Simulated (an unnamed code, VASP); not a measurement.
# How long does r²SCAN take for Ru9Al9?

The system is a slab of composition Ru9Al9. A relaxation of the atoms at the r²SCAN+rVV10 level (18 atoms, 12×10×1 k mesh) took 7.7 min in the unnamed code, on 4 threads of an Intel Xeon 6975P-C (Granite Rapids).

Starting cell: 18 atoms, edges of 4.209, 5.155 and 23.721 Å, angles of 90°. Relaxation of the atoms, run with the unnamed code. Further output: fields on a grid. Settings: plane waves to 500 eV with PAW (an earlier set); a 12×10×1 k mesh; no spin polarisation. r²SCAN+rVV10 took 7.7 min on 4 threads of an Intel Xeon 6975P-C (Granite Rapids). Result: no gap.

Another structure of this composition, at the start: 18 atoms, edges of 4.248, 5.203 and 23.810 Å, angles of 90°. Relaxation of the atoms, computed with VASP 6.6.1. Settings: plane waves to 450 eV with PAW (Al, Ru_pv); a 7×5×1 k mesh; no spin polarisation; PBE. Result: no gap.

The r²SCAN+rVV10 run was launched with `dft run input.yaml --threads 4 --pin off --max-ram 10240MiB --backend cpu --events-out ev --progress --plain --runs-dir out`.

Each time is the wall time of a single run on a host shared with other jobs, which makes it rough. The unnamed code was a development build of December 2026, and later builds may differ in speed. The results hold for the settings shown, and need not be converged.
